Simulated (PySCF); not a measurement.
C4H5BF3N: results and run times by method

C4H5BF3N (SMILES [BH3-][N+]#CCC(F)=C(F)F) has 14 atoms, and is taken here as neutral and with spin multiplicity 1. An NMR calculation at the PBE0/pcSseg-1 level (178 basis functions) took 31 s in PySCF, on 1 thread of an Arm Neoverse V1.

Neighbour distances include: C–F 1.32 to 1.34 Å, C–N 1.15 Å, B–N 1.45 Å, C–C 1.33 to 1.50 Å. NMR calculations with field gradients, computed with PySCF 2.14.0 (with in-house routines). Settings: pcSseg-1 (178 functions); density fitting. Each one ran with 1 thread of an Arm Neoverse V1.

Method  Mean C shielding (ppm)  Mean H shielding (ppm)  HOMO–LUMO gap (eV)  Wall time  Notes
KT2     83.4                    28.85                   4.64                37 s       also a triplet excitation
PBE0    79.5                    29.10                   6.72                31 s       also fields on a grid

No ratio is drawn from the two times, since the runs differ in settings.

Times are wall-clock times, each measured once on a host shared with other jobs, which makes it rough. Results belong to these settings; their convergence is not shown here.
